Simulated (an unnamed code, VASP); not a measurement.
# The cost of calculations on NbSbTe5

The system is a crystal of composition NbSbTe5. A relaxation of cell and atoms at the r²SCAN+rVV10 level (7 atoms, 6×6×4 k mesh) finished in 63 min in VASP, with 1 MPI rank on an Intel Xeon.

Starting cell: 7 atoms, space group P4/mmm, edges of 5.046, 5.046 and 7.523 Å, angles of 90°, 27.36 Å³ per atom. Relaxation of cell and atoms, run with VASP 6.6.1. Settings: plane waves to 550 eV with PAW (Nb_sv, Sb, Te); a 6×6×4 k mesh; no spin polarisation. r²SCAN+rVV10 took 63 min with 1 MPI rank on an Intel Xeon. Result: relaxed volume 27.99 Å³/atom, no gap.

The time of r²SCAN+rVV10 includes a first relaxation with PBE, which took 16 min.

Starting cell: 7 atoms, space group P1, edges of 4.536, 4.638 and 8.856 Å, angles of 90.3°, 89.9° and 89.1°, 26.61 Å³ per atom. Relaxation of cell and atoms, computed with the unnamed code. Settings: plane waves to 420 eV with PAW; a 4×4×2 k mesh; no spin polarisation; PBEsol. Result: relaxed volume 30.35 Å³/atom, no gap.

Each step of the r²SCAN+rVV10 run was launched with `mpirun -np 1 vasp_std > vasp.out`.

Times are wall-clock times, each measured once on a shared host, where other jobs can slow it. The unnamed code was a development build of December 2026. The results hold for the settings shown, and need not be converged.
